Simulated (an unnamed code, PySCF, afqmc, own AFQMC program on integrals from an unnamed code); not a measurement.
# How long does AFQMC/CISD take for PH3O4?

PH3O4 has 8 atoms, and is taken here as neutral and with spin multiplicity 1. A run at the AFQMC/CISD/def2-TZVP level (179 basis functions) needed 4.3 min in afqmc, on one NVIDIA H100 GPU and 4 threads of an AMD EPYC 7R13 (Zen 3), building on an earlier run.

Neighbour distances: P–O 1.48 to 1.60 Å, O–H 0.97 Å. Single points, computed with the unnamed code.

| Method | Basis | Energy (hartree) | Correlation energy (hartree) | Hardware | Notes |
| --- | --- | --- | --- | --- | --- |
| PBE | def2-TZVP (179 functions) | −643.87529 | – | 2 threads, AMD EPYC 7R13 (Zen 3) | unrestricted |
| r²SCAN | def2-TZVP (179 functions) | −644.18082 | – | 2 threads, AMD EPYC 7R13 (Zen 3) | unrestricted |
| HF | def2-TZVP (179 functions) | −642.23394 | – | 1 × NVIDIA H100 + 2 threads, AMD EPYC 7R13 (Zen 3) | unrestricted |
| B3LYP | def2-TZVP (179 functions) | −644.35890 | – | 2 threads, AMD EPYC 7R13 (Zen 3) | unrestricted |
| PBE0 | def2-TZVP (179 functions) | −643.89918 | – | 2 threads, AMD EPYC 7R13 (Zen 3) | unrestricted |
| ωB97M-V | def2-TZVP (179 functions) | −644.24785 | – | 2 threads, AMD EPYC 7R13 (Zen 3) | unrestricted |
| B2PLYP | def2-TZVP (179 functions) | −644.03356 | – | 2 threads, AMD EPYC 7R13 (Zen 3) | 9 frozen orbitals; unrestricted |
| CCSD(T) | def2-TZVPP (208 functions) | −643.39008 | −1.15126 | 1 × NVIDIA H100 + 2 threads, AMD EPYC 7R13 (Zen 3) | 9 frozen orbitals |
| CCSD(T) | def2-QZVPP (388 functions) | −643.50497 | −1.24018 | 1 × NVIDIA H100 + 2 threads, AMD EPYC 7R13 (Zen 3) | 9 frozen orbitals |

No ratio to PBE/def2-TZVP is drawn for the higher levels, because of different hardware or settings or searches for a lower state.

The geometry is the same as above. Single point, run with afqmc (an in-house AFQMC program). Settings: def2-TZVP (179 functions); 32 correlated electrons; integrals made beforehand. AFQMC/CISD (phaseless, with the CISD trial state; statistical error 0.50 millihartree; time includes a release of the constraint) took 4.3 min on one NVIDIA H100 GPU and 4 threads of an AMD EPYC 7R13 (Zen 3). Result: energy −643.37530 hartree.

Another geometry was used too. Neighbour distances: P–O 1.47 to 1.61 Å, O–H 0.97 Å. NMR calculations, run with PySCF 2.14.0 (with in-house routines). Settings: pcSseg-2 (229 functions); density fitting. Each one ran with 1 thread of an Arm Neoverse V1.

| Method | Mean H shielding (ppm) | HOMO–LUMO gap (eV) |
| --- | --- | --- |
| PBE | 27.93 | 6.27 |
| B3LYP | 28.01 | 8.12 |

The AFQMC/CISD/def2-TZVP run was launched with `afqmc ham --method phaseless --trial cisd --walkers 500 --populations 10 --least-time 60 --time-step 0.005 --steps-per-block 50 --equilibration-blocks 28 --max-blocks 4000 --target-error 0.00034 --factor-cut 1e-05 --seed 8752 --release-times 0.21,0.42,0.63,0.9 --release-step 0.03 --release-every 5 --taylor-order 6`.

Times are wall-clock times, each measured once on a host shared with other jobs, which makes it rough. Other jobs may have used the GPU too. Results belong to these settings; their convergence is not shown here.
